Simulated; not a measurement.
# The cost of calculations on AsNH2

AsNH2 has 4 atoms, and is taken here as neutral and with spin multiplicity 1. A run at the CCSD(T)/def2-QZVPP level (206 basis functions) took 36 s, on 1 thread of an Arm Neoverse V2. Every run below took under five minutes.

Neighbour distances: As–N 1.76 Å, N–H 1.01 Å. Single points, run with an electronic-structure code. Settings: def2-QZVPP (206 functions). Each run used 1 thread of an Arm Neoverse V2.

| Method | Energy (hartree) | Correlation energy (hartree) | Wall time | Notes |
| --- | --- | --- | --- | --- |
| BLYP | −2291.90434 | – | 33 s | unrestricted |
| PBE | −2291.46431 | – | 30 s | unrestricted |
| B97M-V | −2291.43357 | – | 94 s | unrestricted |
| r²SCAN | −2291.82099 | – | 76 s | unrestricted |
| HF | −2289.86330 | – | 40 s | unrestricted |
| B3LYP | −2291.91042 | – | 40 s | unrestricted |
| PBE0 | −2291.52619 | – | 31 s | unrestricted |
| ωB97M-V | −2291.71438 | – | 1.9 min | unrestricted |
| B2PLYP | −2291.41228 | – | 48 s | 15 frozen orbitals; unrestricted |
| CCSD(T) | −2290.23379 | −0.39215 | 36 s | 15 frozen orbitals |

No ratio to PBE is drawn for the higher levels, because of different settings or searches for a lower state. ⟨S²⟩ of the unrestricted determinant reaches 0.92, against 0.00 for a pure spin state.

The CCSD(T) run was launched with `dft run in.yaml --threads 1 --pin off --events-out ev --progress --plain --max-ram 2393MiB`.

Each time is the wall time of a single run on a shared host, where other jobs can slow it. The times of the program are those of a development build of December 2026. Unless noted, its times include a search for a lower state from other starts. Results belong to these settings; their convergence is not shown here.
